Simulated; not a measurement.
# C5H8ClFS: results and run times by method

C5H8ClFS (SMILES CCC(Cl)C(=S)CF) has 16 atoms, and is taken here as neutral and with spin multiplicity 1. A run at the CCSD(T)/def2-SVP level (160 basis functions) needed 60 s, on 4 threads of an Arm Neoverse V1.

Neighbour distances include: C–Cl 1.84 Å, C–S 1.64 Å, C–F 1.39 Å, C–C 1.51 to 1.53 Å. Single points, run with an electronic-structure code. Each one ran with 4 threads of an Arm Neoverse V1.
- MP2 (def2-TZVPP, 382 functions; 16 frozen orbitals): 17 s; energy −1152.03093 hartree, correlation energy −1.45860 hartree
- CCSD(T) (def2-SVP, 160 functions; 16 frozen orbitals): 60 s; energy −1151.20280 hartree, correlation energy −1.26160 hartree

No ratio is drawn from the two times, since the runs differ in settings.

Another geometry was used too. Neighbour distances include: C–Cl 1.81 Å, C–S 1.62 Å, C–F 1.37 Å, C–C 1.49 to 1.52 Å. Single point, run with an electronic-structure code. Settings: def2-SVP (160 functions); no search from other starts. r²SCAN-D4 took 2.8 s on 4 threads of an Arm Neoverse V1. Result: energy −1152.85522 hartree.

The CCSD(T)/def2-SVP run was launched with `dft run input.yaml --threads 4 --pin off --max-ram 7830MiB --events-out events.jsonl --progress --plain --runs-dir runs`.

Times are wall-clock times, each measured once on a host shared with other jobs, which makes it rough. The times of the program are those of a development build of December 2026. Unless noted, its times include a search for a lower state from other starts. Results belong to these settings; their convergence is not shown here.
